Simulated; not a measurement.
Timings for CH7NO3Zr: r²SCAN, PBE0 and more

CH7NO3Zr has 13 atoms, and is taken here as neutral and with spin multiplicity 1. A geometry optimisation at the PBE0-D4/def2-TZVP level (237 basis functions) took 65 s, on one NVIDIA H100 GPU and 2 threads of an AMD EPYC 7R13 (Zen 3). Every run below took under five minutes.

Neighbour distances include: Zr–O 1.89 to 1.90 Å, Zr–N 2.04 Å, Zr–C 2.77 Å, C–O 1.41 Å. Single points, computed with an electronic-structure code. Each one ran with 2 threads of an Arm Neoverse V1.

Method     Basis                     Energy (hartree)  HOMO–LUMO gap (eV)  Wall time  Notes
r²SCAN-D4  def2-SVP (136 functions)  −369.59677        5.24                4.2 s      no search from other starts; core potential
HF         STO-3G (59 functions)     −3820.21562       –                   0.62 s

No cost ratio is given, since the runs differ in settings.

Neighbour distances at the start include: Zr–O 1.90 Å, Zr–N 2.03 Å, Zr–C 2.72 Å, C–O 1.41 Å. Geometry optimisation, run with an electronic-structure code. Settings: def2-TZVP (237 functions); core potential. PBE0-D4 took 65 s on one NVIDIA H100 GPU and 2 threads of an AMD EPYC 7R13 (Zen 3). Result: energy −369.80240 hartree, dipole 0.99 D.

The PBE0-D4/def2-TZVP run was launched with:
    dft run in.yaml --threads 2 --pin off --events-out ev --progress --plain --max-ram 22528MiB --backend cuda --devices 0, --max-vram 18GiB

Times are wall-clock times, each measured once on a host shared with other jobs, which makes it rough. Other jobs may have used the GPU too. The program was a development build of December 2026, and later builds may differ in speed. Unless noted, its times include a search for a lower state from other starts. The results hold for the settings shown, and need not be converged.
